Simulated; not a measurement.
# What PBE and PBE0 cost for C3H8Cd

C3H8Cd has 12 atoms, and is taken here with a charge of +1 and with spin multiplicity 2. A run at the PBE0-D4/def2-TZVP level (181 basis functions) finished in 3.6 s, on 4 threads of an Arm Neoverse V2, building on an earlier run.

Neighbour distances: Cd–C 2.12 to 2.13 Å, C–C 1.53 Å, C–H 1.10 Å. Single points, run with an electronic-structure code. Settings: def2-TZVP (181 functions); unrestricted; no search from other starts; core potential; started from an earlier run. Hardware for each run: 4 threads of an Arm Neoverse V2.

| Method | Energy (hartree) | Wall time |
| --- | --- | --- |
| PBE-D4 | −286.44994 | 2.4 s |
| r²SCAN-D4 | −286.59595 | 5.5 s |
| PBE0-D4 | −286.45698 | 3.6 s |

No ratio to PBE-D4 is drawn for r²SCAN-D4 or PBE0-D4, because of a start from an earlier run.

The PBE0-D4 run was launched with `dft run in.yaml --threads 4 --pin off --events-out ev --progress --plain --max-ram 3916MiB`.

Times are wall-clock times, each measured once on a host shared with other jobs, which makes it rough. The program was a development build of December 2026, and later builds may differ in speed. The results hold for the settings shown, and need not be converged.
